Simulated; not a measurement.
# CsBaF3 at 3 levels of theory: results, times and hardware

The system is a crystal of composition CsBaF3. A run at the HSE06 level (5 atoms, 2×2×2 k mesh) took 8.2 s, on 4 threads of an Arm Neoverse V1. Every run below took under ten seconds.

Cell: 5 atoms, space group Pm-3m, edges of 5.062 Å, angles of 90°, 25.94 Å³ per atom. Single points with forces and stress, computed with an electronic-structure code. Settings: no spin polarisation.
- PBE (plane waves to 420 eV with PAW; 4×4×4 mesh): 0.92 s on 4 threads of an Arm Neoverse V1; gap 5.31 eV, pressure 1.0 GPa
- r²SCAN (plane waves to 500 eV with PAW; 4×4×4 mesh): 4.6 s on 2 threads of an Arm Neoverse V1; gap 5.99 eV, pressure 0.0 GPa
- HSE06 (plane waves to 420 eV with PAW; 2×2×2 mesh; also fields on a grid): 8.2 s on 4 threads of an Arm Neoverse V1; gap 7.11 eV, pressure 0.6 GPa

No ratio to PBE is drawn for r²SCAN or HSE06, since the runs differ in hardware or settings.

The HSE06 run was launched with `dft run input.yaml --threads 4 --pin off --max-ram 4608MiB --backend cpu --events-out ev --progress --plain --runs-dir out`.

Times are wall-clock times, each measured once on a host shared with other jobs, which makes it rough. The times of the program are those of a development build of December 2026. Gaps are read on the k mesh, which can miss the band edges. Results belong to these settings; their convergence is not shown here.
